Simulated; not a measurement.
The cost of calculations on CH4BFOSi

CH4BFOSi has 9 atoms, and is taken here as neutral and with spin multiplicity 1. A run at the CCSD(T)/def2-TZVPP level (222 basis functions) finished in 2.1 min, on 2 threads of an Arm Neoverse V2. Every run below took under five minutes.

Neighbour distances include: Si–O 1.65 Å, Si–C 1.84 Å, B–F 1.33 Å, C–O 1.48 Å. Single points, run with an electronic-structure code. Hardware for each run: 2 threads of an Arm Neoverse V2.

Method     Basis                       Energy (hartree)  Correlation energy (hartree)  HOMO–LUMO gap (eV)  Dipole (D)  Wall time  Notes
BLYP-D4    def2-TZVPP (222 functions)  −530.02774        –                             4.58                –           2.6 s
revPBE-D4  def2-TZVPP (222 functions)  −529.94457        –                             4.61                –           2.5 s
B97M-V     def2-TZVPP (222 functions)  −529.94538        –                             5.12                –           12 s
r²SCAN-D4  def2-TZVPP (222 functions)  −529.92245        –                             5.11                2.26        6.5 s      also forces
HSE06-D4   def2-TZVPP (222 functions)  −529.66871        –                             5.96                –           3.7 s
LC-ωPBE    def2-TZVPP (222 functions)  −529.82319        –                             11.57               –           3.0 s
PBE0-D4    def2-TZVPP (222 functions)  −529.68692        –                             6.73                –           3.2 s
PBE-QIDH   def2-TZVPP (222 functions)  −529.56394        –                             –                   –           6.5 s      9 frozen orbitals
MP2        def2-QZVPP (418 functions)  −529.21170        −0.93089                      –                   –           23 s       9 frozen orbitals
RPA@PBE    def2-TZVPP (222 functions)  −529.58532        −1.38932                      –                   –           6.0 s      9 frozen orbitals
CCSD(T)    def2-TZVPP (222 functions)  −529.18509        −0.92456                      –                   –           2.1 min    9 frozen orbitals

At the same numerical settings on the same kind of machine, PBE-QIDH/def2-TZVPP took about 2.5 times as long as BLYP-D4/def2-TZVPP, RPA@PBE/def2-TZVPP about 2.3 times and CCSD(T)/def2-TZVPP about 48 times. No ratio to BLYP-D4/def2-TZVPP is drawn for r²SCAN-D4/def2-TZVPP or MP2/def2-QZVPP, since the runs differ in settings.

The CCSD(T)/def2-TZVPP run was launched with:
    dft run in.yaml --threads 2 --pin off --events-out ev --progress --plain --max-ram 4352MiB

Each time is the wall time of a single run on a shared host, where other jobs can slow it. The times of the program are those of a development build of December 2026. Unless noted, its times include a search for a lower state from other starts. The results hold for the settings shown, and need not be converged.
